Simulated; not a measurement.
# GeNHTeF: results and run times by method

GeNHTeF (SMILES [F][Ge]=[N][TeH]) has 5 atoms, and is taken here as neutral and with spin multiplicity 2. A run at the r²SCAN-D4/def2-SVP level (91 basis functions) took 3.9 s, on 2 threads of an Arm Neoverse V1. Every run below took under ten seconds.

Neighbour distances: N–Te 1.91 Å, Ge–F 1.86 Å, Ge–N 1.83 Å, Te–H 1.67 Å. Single points, run with an electronic-structure code. Settings: unrestricted. Each one ran with 2 threads of an Arm Neoverse V1.
- r²SCAN-D4 (def2-SVP, 91 functions; no search from other starts; core potential): 3.9 s; energy −2499.83291 hartree
- HF (STO-3G, 56 functions): 3.9 s; energy −8751.17267 hartree

No cost ratio is given, since the runs differ in settings.

The r²SCAN-D4/def2-SVP run was launched with `dft run input.yaml --threads 2 --pin off --max-ram 4350MiB --events-out events.jsonl --progress --plain --runs-dir runs`.

Times are wall-clock times, each measured once on a host shared with other jobs, which makes it rough. The program was a development build of December 2026, and later builds may differ in speed. Unless noted, its times include a search for a lower state from other starts. The results hold for the settings shown, and need not be converged.
